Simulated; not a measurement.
# C5H3BrOS at 3 levels of theory: results, times and hardware

C5H3BrOS (SMILES O=Cc1ccsc1Br) has 11 atoms, and is taken here as neutral and with spin multiplicity 1. A run at the CCSD(T)/def2-SVP level (149 basis functions) needed 2.5 min, on 2 threads of an AMD EPYC (Zen 3). Every run below took under five minutes.

Neighbour distances include: C–Br 1.88 Å, C–S 1.73 to 1.74 Å, C–O 1.21 Å, C–C 1.36 to 1.48 Å. Single points, computed with an electronic-structure code. Each one ran with 2 threads of an AMD EPYC (Zen 3).
- MP2 (def2-TZVPP, 318 functions; 20 frozen orbitals): 45 s; energy −3237.43423 hartree, correlation energy −1.46084 hartree
- CCSD(T) (def2-SVP, 149 functions; 20 frozen orbitals): 2.5 min; energy −3236.48123 hartree, correlation energy −1.26857 hartree

No cost ratio is given, since the runs differ in settings.

Another geometry was used too. Neighbour distances include: C–Br 1.86 Å, C–S 1.72 to 1.73 Å, C–O 1.20 Å, C–C 1.35 to 1.46 Å. Single point, computed with an electronic-structure code. Settings: def2-SVP (149 functions); no search from other starts. r²SCAN-D4 took 6.6 s on 2 threads of an AMD EPYC (Zen 3). Result: energy −3239.06914 hartree, HOMO–LUMO gap 3.35 eV.

The CCSD(T)/def2-SVP run was launched with `dft run input.yaml --threads 2 --pin off --max-ram 5220MiB --events-out events.jsonl --progress --plain --runs-dir runs`.

Each time is the wall time of a single run on a shared host, where other jobs can slow it. The program was a development build of December 2026, and later builds may differ in speed. Unless noted, its times include a search for a lower state from other starts. The results hold for the settings shown, and need not be converged.
